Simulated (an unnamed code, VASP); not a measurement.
Timings for B2O3: PBE, HSE06 and more

The system is a crystal of composition B2O3. A run at the HSE06 level (10 atoms, 4×4×4 k mesh) took 28 s in the unnamed code, on one NVIDIA H100 GPU and 2 threads of an AMD EPYC 7R13 (Zen 3).

Cell: 10 atoms, space group R-3c, edges of 6.676 Å, angles of 38.2°, 10.19 Å³ per atom. Single points with forces, stress and bands on a path, computed with the unnamed code. Settings: no spin polarisation.

Method  Basis        k mesh  Gap (eV)  Pressure (GPa)  Largest force (eV/Å)  Wall time  Hardware                                            Notes
PBE     PAW, 420 eV  8×8×8   4.72      4.8             0.231                 6.0 s      2 threads, AMD EPYC 7R13 (Zen 3)
r²SCAN  PAW, 500 eV  8×8×8   5.55      0.0             0.000                 12 s       2 threads, AMD EPYC 7R13 (Zen 3)                    also fields on a grid
HSE06   PAW, 420 eV  4×4×4   6.73      −0.4            0.151                 28 s       1 × NVIDIA H100 + 2 threads, AMD EPYC 7R13 (Zen 3)  also fields on a grid
PBE0    PAW, 420 eV  4×4×4   7.50      −0.5            0.150                 31 s       1 × NVIDIA H100 + 2 threads, AMD EPYC 7R13 (Zen 3)  also fields on a grid

No ratio to PBE is drawn for r²SCAN, HSE06 or PBE0, since the runs differ in hardware or settings.

The cell is the same as above. Single points with forces and stress, run with VASP 6.6.1. Settings: no spin polarisation.

Method  Basis               k mesh  Gap (eV)  Pressure (GPa)  Largest force (eV/Å)  Hardware                                                 Notes
PBE     PAW (B, O), 600 eV  8×8×8   4.67      4.7             0.213                 1 MPI rank, Intel Xeon Platinum 8488C (Sapphire Rapids)
r²SCAN  PAW (B, O), 660 eV  8×8×8   5.55      0.1             0.010                 1 MPI rank, Intel Xeon
HSE06   PAW (B, O), 520 eV  4×4×4   6.67      −0.1            0.163                 1 MPI rank, Intel Xeon                                   PRECFOCK = Fast

Starting cell: 10 atoms, space group R-3c, edges of 6.985 Å, angles of 36.5°, 10.79 Å³ per atom. Relaxation of cell and atoms, run with the unnamed code. Further output: fields on a grid. Settings: plane waves to 500 eV with PAW; a 6×6×6 k mesh; no spin polarisation. r²SCAN+rVV10 took 52 s on 4 threads of an Arm Neoverse V2. Result: relaxed volume 9.65 Å³/atom, gap 5.43 eV.

The r²SCAN+rVV10 run was launched with:
    dft run input.yaml --threads 4 --pin off --max-ram 4608MiB --backend cpu --events-out ev --progress --plain --runs-dir out

Times are wall-clock times, each measured once on a host shared with other jobs, which makes it rough. Other jobs may have used the GPU too. The unnamed code was a development build of December 2026, and later builds may differ in speed. Gaps are read on the k mesh, which can miss the band edges. Results belong to these settings; their convergence is not shown here.
